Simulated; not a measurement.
# Timings for AlSi2H3Cl: HF and r²SCAN

AlSi2H3Cl (SMILES [Al-4][Cl].[H+].[H+].[H+].[Si][Si]) has 7 atoms, and is taken here with a charge of −1 and with spin multiplicity 1. A run at the r²SCAN-D4/def2-SVPD level (123 basis functions) finished in 2.6 s, on 2 threads of an Intel Xeon Platinum 8259CL (Cascade Lake). Every run below took under ten seconds.

Neighbour distances: Al–Cl 2.04 Å, Si–Si 2.20 Å. No bond of normal length joins its 5 pieces, which come within 2.12 Å. Single points, run with an electronic-structure code. Each run used 2 threads of an Intel Xeon Platinum 8259CL (Cascade Lake).
- r²SCAN-D4 (def2-SVPD, 123 functions; no search from other starts): 2.6 s; energy −1282.79966 hartree, HOMO–LUMO gap 0.28 eV
- HF (STO-3G, 39 functions): 0.32 s; energy −1265.99756 hartree

No ratio is drawn from the two times, since the runs differ in settings.

The r²SCAN-D4/def2-SVPD run was launched with `dft run input.yaml --threads 2 --pin off --max-ram 4350MiB --events-out events.jsonl --progress --plain --runs-dir runs`.

Times are wall-clock times, each measured once on a shared host, where other jobs can slow it. The program was a development build of December 2026, and later builds may differ in speed. Unless noted, its times include a search for a lower state from other starts. The results hold for the settings shown, and need not be converged.
